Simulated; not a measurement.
How long does CCSD(T) take for C4H6BNO?

C4H6BNO (SMILES Bc1occc1N) has 13 atoms, and is taken here as neutral and with spin multiplicity 1. A run at the CCSD(T)/def2-SVP level (128 basis functions) finished in 26 s, on 2 threads of an Intel Xeon at 2.7 GHz. Every run below took under a minute.

Neighbour distances include: C–O 1.33 to 1.41 Å, C–N 1.36 Å, C–C 1.38 to 1.43 Å, B–C 1.49 Å. Single points, computed with an electronic-structure code. Each one ran with 2 threads of an Intel Xeon at 2.7 GHz.

Method   Basis                       Energy (hartree)  Correlation energy (hartree)  Wall time  Notes
MP2      def2-TZVPP (301 functions)  −310.21360        −1.17183                      12 s       7 frozen orbitals
CCSD(T)  def2-SVP (128 functions)    −309.72722        −1.03562                      26 s       7 frozen orbitals

No cost ratio is given, since the runs differ in settings.

Another geometry was used too. Neighbour distances include: C–O 1.32 to 1.38 Å, C–N 1.36 Å, C–C 1.36 to 1.42 Å, B–C 1.50 Å. Single point, computed with an electronic-structure code. Settings: def2-SVP (128 functions); no search from other starts. r²SCAN-D4 took 3.6 s on 2 threads of an Intel Xeon at 2.7 GHz. Result: energy −310.42824 hartree, HOMO–LUMO gap 3.41 eV.

The CCSD(T)/def2-SVP run was launched with:
    dft run input.yaml --threads 2 --pin off --max-ram 5220MiB --events-out events.jsonl --progress --plain --runs-dir runs

Times are wall-clock times, each measured once on a host shared with other jobs, which makes it rough. The program was a development build of December 2026, and later builds may differ in speed. Unless noted, its times include a search for a lower state from other starts. Results belong to these settings; their convergence is not shown here.
